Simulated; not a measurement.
# The cost of calculations on C4H14GaN3

C4H14GaN3 (SMILES C[N](C)[Ga]([NH2])[N](C)C) has 22 atoms, and is taken here as neutral and with spin multiplicity 1. A run at the CCSD(T)/def2-TZVPP level (461 basis functions) took 43 s, on one NVIDIA H100 GPU and 4 threads of an AMD EPYC 7R13 (Zen 3). Every run below took under a minute.

Neighbour distances: Ga–N 1.82 to 1.83 Å, C–N 1.44 Å, N–H 1.01 Å, C–H 1.09 to 1.10 Å. Single points, computed with an electronic-structure code. Each run used one NVIDIA H100 GPU and 4 threads of an AMD EPYC 7R13 (Zen 3).

| Method | Basis | Energy (hartree) | Correlation energy (hartree) | HOMO–LUMO gap (eV) | Dipole (D) | Wall time | Notes |
| --- | --- | --- | --- | --- | --- | --- | --- |
| LDA | def2-TZVPP (461 functions) | −2244.23287 | – | 3.76 | – | 4.5 s |  |
| revPBE-D4 | def2-TZVPP (461 functions) | −2249.92620 | – | 3.95 | – | 6.5 s |  |
| B97M-V | def2-TZVPP (461 functions) | −2249.72228 | – | 4.29 | – | 6.0 s |  |
| r²SCAN-D4 | def2-TZVPP (461 functions) | −2249.92057 | – | 4.47 | 0.66 | 6.0 s | also forces |
| HSE06-D4 | def2-TZVPP (461 functions) | −2249.47257 | – | 5.26 | – | 5.5 s |  |
| LC-ωPBE | def2-TZVPP (461 functions) | −2249.67730 | – | 10.90 | – | 6.0 s |  |
| PBE0-D4 | def2-TZVPP (461 functions) | −2249.49287 | – | 6.03 | – | 6.0 s |  |
| PBE-QIDH | def2-TZVPP (461 functions) | −2249.10261 | – | – | – | 5.5 s | 16 frozen orbitals |
| MP2 | def2-QZVPP (908 functions) | −2248.34048 | −1.91502 | – | – | 15 s | 16 frozen orbitals |
| RPA@PBE | def2-TZVPP (461 functions) | −2248.81849 | −2.55259 | – | – | 7.0 s | 16 frozen orbitals |
| CCSD(T) | def2-TZVPP (461 functions) | −2248.07031 | −1.70127 | – | – | 43 s | 16 frozen orbitals |

No ratio to LDA/def2-TZVPP is drawn for the higher levels, because of different settings or a GPU on a shared host.

The CCSD(T)/def2-TZVPP run was launched with `dft run in.yaml --threads 4 --pin off --events-out ev --progress --plain --max-ram 66560MiB --backend cuda --devices 0, --max-vram 37GiB`.

Times are wall-clock times, each measured once on a host shared with other jobs, which makes it rough. Other jobs may have used the GPU too. The program was a development build of December 2026, and later builds may differ in speed. Unless noted, its times include a search for a lower state from other starts. Results belong to these settings; their convergence is not shown here.
